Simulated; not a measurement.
How long does PBE0 take for C14H8O2?

C14H8O2 has 24 atoms, and is taken here with a charge of −1 and with spin multiplicity 2. A run at the PBE0-D4/def2-SVP level (264 basis functions) finished in 20 s, on 4 threads of an Arm Neoverse V2.

Neighbour distances: C–O 1.22 Å, C–C 1.40 to 1.55 Å, C–H 1.10 Å. Single points, run with an electronic-structure code. Settings: def2-SVP (264 functions); unrestricted; no search from other starts. Each one ran with 4 threads of an Arm Neoverse V2.

Method   Energy (hartree)  Wall time  Notes
PBE-D4   −687.54054        12 s       started from an earlier run
PBE0-D4  −687.56912        20 s

No ratio is drawn from the two times, since the runs differ in settings. The highest filled level lies above zero in at least one run, where the extra charge is then held only by the finite basis.

The PBE0-D4 run was launched with:
    dft run in.yaml --threads 4 --pin off --events-out ev --progress --plain --max-ram 6963MiB

Each time is the wall time of a single run on a shared host, where other jobs can slow it. The times of the program are those of a development build of December 2026. Results belong to these settings; their convergence is not shown here.
